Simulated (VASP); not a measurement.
# What PBE and r²SCAN cost for K2BePtF6

The system is a crystal of composition K2BePtF6. A run at the r²SCAN level (10 atoms, 6×6×6 k mesh) took 7.1 min in VASP, with 1 MPI rank on an Intel Xeon Platinum 8259CL (Cascade Lake).

Cell: 10 atoms, space group Fm-3m, edges of 5.712 Å, angles of 60°, 13.18 Å³ per atom. Single points with forces and stress, computed with VASP 6.6.1. Settings: plane waves to 520 eV with PAW (Be, F, K_sv, Pt); no spin polarisation.

| Method | k mesh | Gap (eV) | Pressure (GPa) | Largest force (eV/Å) | Wall time | Hardware |
| --- | --- | --- | --- | --- | --- | --- |
| PBE | 4×4×4 | none | 20.4 | 5.161 | 75 s | 1 MPI rank, Intel Xeon Platinum 8375C (Ice Lake) |
| r²SCAN | 6×6×6 | none | 17.3 | 5.354 | 7.1 min | 1 MPI rank, Intel Xeon Platinum 8259CL (Cascade Lake) |

No cost ratio is given, since the runs differ in hardware and settings. The forces show that the atoms are well away from equilibrium. The time of r²SCAN includes a first step with PBE, which took 1.8 min.

Each step of the r²SCAN run was launched with `mpirun -np 1 vasp_std > vasp.out`.

Times are wall-clock times, each measured once on a shared host, where other jobs can slow it. The results hold for the settings shown, and need not be converged.
